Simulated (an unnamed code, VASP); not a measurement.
# SrIrO3: results and run times by method

The system is a periodic cell of composition SrIrO3. A relaxation at fixed volume at the r²SCAN level (10 atoms, 6×6×4 k mesh) took 56 s in the unnamed code, on 4 threads of an Intel Xeon Platinum 8581C (Emerald Rapids).

Starting cell: 10 atoms, edges of 3.989, 3.989 and 7.984 Å, angles of 90°, 12.70 Å³ per atom. Relaxation at fixed volume, run with the unnamed code. Further output: populations. Settings: plane waves to 500 eV with PAW; a 6×6×4 k mesh; spin-polarised. r²SCAN took 56 s on 4 threads of an Intel Xeon Platinum 8581C (Emerald Rapids). Result: no gap, net moment 2.16 μB.

Another cell: 10 atoms, edges of 3.990, 3.990 and 8.019 Å, angles of 90°, 12.76 Å³ per atom. Single point with forces, stress and populations, computed with VASP 6.6.1. Settings: plane waves to 600 eV with PAW (Ir, O, Sr_sv); a 6×6×4 k mesh; spin-polarised; PBE+U (U = 2 eV on Ir). Result: no gap, pressure 0.4 GPa, net moment 2.23 μB.

The r²SCAN run was launched with `dft run input.yaml --threads 4 --pin off --max-ram 10240MiB --backend cpu --events-out ev --progress --plain --runs-dir out`.

Each time is the wall time of a single run on a host shared with other jobs, which makes it rough. The times of the unnamed code are those of a development build of December 2026. With spin, its times can include a search for a lower state. The results hold for the settings shown, and need not be converged.
